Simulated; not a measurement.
# C3H8GeO: results and run times by method

C3H8GeO (SMILES O[C]1([GeH3])CC1) has 13 atoms, and is taken here as neutral and with spin multiplicity 1. A run at the CCSD(T)/def2-SVP level (128 basis functions) took 69 s, on 2 threads of an AMD EPYC (Zen 3). Every run below took under five minutes.

Neighbour distances include: Ge–C 1.97 Å, C–O 1.41 Å, C–C 1.50 to 1.52 Å, Ge–H 1.54 to 1.55 Å. Single points, computed with an electronic-structure code. Each one ran with 2 threads of an AMD EPYC (Zen 3).
- MP2 (def2-TZVPP, 284 functions; 13 frozen orbitals): 27 s; energy −2269.51996 hartree, correlation energy −1.01136 hartree
- CCSD(T) (def2-SVP, 128 functions; 13 frozen orbitals): 69 s; energy −2268.93517 hartree, correlation energy −0.90991 hartree

No cost ratio is given, since the runs differ in settings.

Another geometry was used too. Neighbour distances include: Ge–C 1.97 Å, C–O 1.41 Å, C–C 1.49 to 1.50 Å, Ge–H 1.49 to 1.50 Å. Single point, computed with an electronic-structure code. Settings: def2-SVP (128 functions); no search from other starts. r²SCAN-D4 took 7.2 s on 2 threads of an AMD EPYC (Zen 3). Result: energy −2270.78216 hartree, HOMO–LUMO gap 6.71 eV.

The CCSD(T)/def2-SVP run was launched with `dft run input.yaml --threads 2 --pin off --max-ram 5220MiB --events-out events.jsonl --progress --plain --runs-dir runs`.

Each time is the wall time of a single run on a host shared with other jobs, which makes it rough. The times of the program are those of a development build of December 2026. Unless noted, its times include a search for a lower state from other starts. The results hold for the settings shown, and need not be converged.
